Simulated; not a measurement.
How long does HSE06 take for K7Ta7NbO24?

The system is a supercell of composition K7Ta7NbO24 with a charge of +1 per cell. A run at the HSE06 level (39 atoms, 1×1×1 shifted k mesh) took 19 s, on one NVIDIA GB200 GPU and 8 threads of an Arm Neoverse V2. Every run below took under a minute.

Cell: 39 atoms, edges of 7.971 Å, angles of 90°, 12.99 Å³ per atom. Single points with forces, populations and analysis of states, run with an electronic-structure code. Settings: a 1×1×1 shifted k mesh; spin-polarised; symmetry off. Each one ran with one NVIDIA GB200 GPU and 8 threads of an Arm Neoverse V2.

Method  Basis        Gap (eV)  Largest force (eV/Å)  Net moment (μB)  Wall time
r²SCAN  PAW, 500 eV  0.02      0.106                 2.00             10 s
HSE06   PAW, 420 eV  0.71      0.414                 2.00             19 s

No ratio is drawn from the two times, since the runs differ in settings. At one k point in this cell, the results of HSE06 may be off.

The HSE06 run was launched with:
    dft run in.yaml --threads 8 --pin off --max-ram 118750MiB --runs-dir r --events-out ev --progress --plain --backend cuda --devices 0, --max-vram 170GiB

Times are wall-clock times, each measured once on a shared host, where other jobs can slow it. Other jobs may have used the GPU too. The program was a development build of December 2026, and later builds may differ in speed. With spin, its times can include a search for a lower state. Gaps lie between the cell's highest filled and lowest empty level on the k mesh. The 1×1×1 mesh is coarse, and a denser one would cost more. Some runs may not have reached the lowest state. The results hold for the settings shown, and need not be converged.
